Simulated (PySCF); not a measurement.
# How long does PBE0 take for C6H10F?

C6H10F (SMILES C[C+]1CCC(F)C1) has 17 atoms, and is taken here with a charge of +1 and with spin multiplicity 1. An NMR calculation at the PBE0/pcSseg-1 level (169 basis functions) finished in 20 s in PySCF, on 1 thread of an Arm Neoverse V2. Every run below took under a minute.

Neighbour distances: C–F 1.37 Å, C–C 1.44 to 1.54 Å, C–H 1.09 to 1.10 Å. NMR calculations, run with PySCF 2.14.0 (with in-house routines). Settings: density fitting. Hardware for each run: 1 thread of an Arm Neoverse V2.
- PW91 (STO-3G, 45 functions; also field gradients and a triplet excitation): 9.9 s; mean C shielding 142.7 ppm, mean H shielding 28.51 ppm, HOMO–LUMO gap 0.61 eV
- revPBE (pcSseg-1, 169 functions): 29 s; mean C shielding 70.7 ppm, mean H shielding 27.34 ppm, HOMO–LUMO gap 2.69 eV
- PBE0 (pcSseg-1, 169 functions): 20 s; mean C shielding 73.8 ppm, mean H shielding 27.35 ppm, HOMO–LUMO gap 5.34 eV

On like hardware and at like settings, PBE0/pcSseg-1 took about 0.69 times as long as revPBE/pcSseg-1. A ratio under one can come from fewer iterations or a quieter host.

Times are wall-clock times, each measured once on a shared host, where other jobs can slow it. The results hold for the settings shown, and need not be converged.
